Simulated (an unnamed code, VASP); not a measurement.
# What r²SCAN cost for ScAlTe3

The system is a crystal of composition ScAlTe3. A relaxation of cell and atoms at the r²SCAN+rVV10 level (5 atoms, 4×4×4 k mesh) needed 10 min in VASP, with 1 MPI rank on an Intel Xeon.

Starting cell: 5 atoms, space group Pm-3m, edges of 5.231 Å, angles of 90°, 28.62 Å³ per atom. Relaxation of cell and atoms, computed with VASP 6.6.1. Settings: plane waves to 550 eV with PAW (Al, Sc_sv, Te); a 4×4×4 k mesh; no spin polarisation. r²SCAN+rVV10 took 10 min with 1 MPI rank on an Intel Xeon. Result: relaxed volume 29.27 Å³/atom, no gap.

The time of r²SCAN+rVV10 includes a first relaxation with PBE, which took 90 s.

Starting cell: 10 atoms, space group P1, edges of 10.379, 5.124 and 5.173 Å, angles of 89.7°, 89.8° and 90.3°, 27.51 Å³ per atom. Relaxation of cell and atoms, computed with the unnamed code. Further output: fields on a grid. Settings: plane waves to 420 eV with PAW; a 2×4×4 k mesh; no spin polarisation; PBEsol. Result: relaxed volume 29.20 Å³/atom, no gap.

Each step of the r²SCAN+rVV10 run was launched with `mpirun -np 1 vasp_std > vasp.out`.

Times are wall-clock times, each measured once on a shared host, where other jobs can slow it. The unnamed code was a development build of December 2026. Results belong to these settings; their convergence is not shown here.
